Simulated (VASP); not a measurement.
# Timings for Ge5H2: LDA and r²SCAN

The system is a slab of composition Ge5H2. A run at the r²SCAN level (7 atoms, 7×7×1 k mesh) finished in 19 min in VASP, with 1 MPI rank on an Intel Xeon.

Cell: 7 atoms, edges of 3.975, 3.975 and 23.534 Å, angles of 90°. Single point with forces and stress, run with VASP 6.6.1. Settings: plane waves to 520 eV with PAW (Ge_d, H); a 7×7×1 k mesh; no spin polarisation. LDA took 4.4 min with 1 MPI rank on an Intel Xeon 6975P-C (Granite Rapids). Result: no gap, largest force 0.459 eV/Å.

Another structure of this composition: 7 atoms, edges of 4.013, 4.013 and 23.587 Å, angles of 90°. Single point with forces, stress and fields on a grid, computed with VASP 6.6.1. Settings: plane waves to 520 eV with PAW (Ge_d, H); a 7×7×1 k mesh; no spin polarisation. r²SCAN took 19 min with 1 MPI rank on an Intel Xeon. Result: no gap, largest force 0.757 eV/Å.

The forces show that the atoms are well away from equilibrium. The time of r²SCAN includes a first step with PBE, which took 4.4 min.

Each step of the r²SCAN run was launched with `mpirun -np 1 vasp_std > vasp.out`.

Times are wall-clock times, each measured once on a shared host, where other jobs can slow it. Results belong to these settings; their convergence is not shown here.
